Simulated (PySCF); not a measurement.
# What CAM-B3LYP and PBE0 cost for C2H11NOSi2

C2H11NOSi2 (SMILES CCO[SiH](N)[SiH3]) has 17 atoms, and is taken here as neutral and with spin multiplicity 1. An NMR calculation at the PBE0/pcSseg-1 level (171 basis functions) finished in 37 s in PySCF, on 1 thread of an Arm Neoverse N1.

Neighbour distances include: Si–Si 2.34 Å, Si–O 1.67 Å, Si–N 1.72 Å, C–O 1.41 Å. TDDFT calculation with polarisability, run with PySCF 2.14.0 (with in-house routines). Settings: def2-SVPD (219 functions); density fitting; continuum solvent, chloroform. CAM-B3LYP (6 singlets) took 76 s on 1 thread of an Arm Neoverse N1. Result: lowest singlet excitation 6.58 eV, HOMO–LUMO gap 9.92 eV.

The geometry is the same as above. NMR calculation, computed with PySCF 2.14.0 (with in-house routines). Settings: pcSseg-1 (171 functions); density fitting; continuum solvent, cyclohexane. PBE0 took 37 s on 1 thread of an Arm Neoverse N1. Result: mean C shielding 144.5 ppm, mean H shielding 28.65 ppm, HOMO–LUMO gap 7.78 eV.

Times are wall-clock times, each measured once on a host shared with other jobs, which makes it rough. The results hold for the settings shown, and need not be converged.
